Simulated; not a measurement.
# The cost of calculations on C35H30S7

C35H30S7 (SMILES Cc1csc(-c2sc(-c3sc(-c4sc(-c5sc(-c6sc(-c7sccc7C)cc6C)cc5C)cc4C)cc3C)cc2C)c1) has 72 atoms, and is taken here as neutral and with spin multiplicity 1. A run at the PBE0-D4/def2-SVP level (766 basis functions) needed 12 s, on one NVIDIA H100 GPU and 4 threads of an AMD EPYC 7R13 (Zen 3), building on an earlier run. Every run below took under a minute.

Neighbour distances: C–S 1.73 to 1.76 Å, C–C 1.38 to 1.50 Å, C–H 1.10 to 1.11 Å. Single points, run with an electronic-structure code. Each one ran with one NVIDIA H100 GPU and 4 threads of an AMD EPYC 7R13 (Zen 3).
- PBE-D4 (def2-SVP, 766 functions; no search from other starts; density fitting; started from an earlier run): 4.6 s; energy −4134.53908 hartree, HOMO–LUMO gap 1.60 eV
- r²SCAN-D4 (def2-SVP, 766 functions; no search from other starts; density fitting; started from an earlier run; also forces): 9.0 s; energy −4136.40004 hartree, HOMO–LUMO gap 1.71 eV, dipole 2.41 D
- PBE0-D4 (def2-SVP, 766 functions; no search from other starts; density fitting; started from an earlier run): 12 s; energy −4134.87159 hartree, HOMO–LUMO gap 2.85 eV
- RPA@HF (STO-3G, 268 functions; 70 frozen orbitals): 20 s; energy −4081.47936 hartree, correlation energy −2.58029 hartree

No ratio to PBE-D4/def2-SVP is drawn for r²SCAN-D4/def2-SVP, PBE0-D4/def2-SVP or RPA@HF/STO-3G, because of different settings or a start from an earlier run.

The PBE0-D4/def2-SVP run was launched with `dft run in.yaml --threads 4 --pin off --events-out ev --progress --plain --max-ram 66560MiB --backend cuda --devices 0, --max-vram 37GiB`.

Times are wall-clock times, each measured once on a shared host, where other jobs can slow it. Other jobs may have used the GPU too. The program was a development build of December 2026, and later builds may differ in speed. Unless noted, its times include a search for a lower state from other starts. Results belong to these settings; their convergence is not shown here.
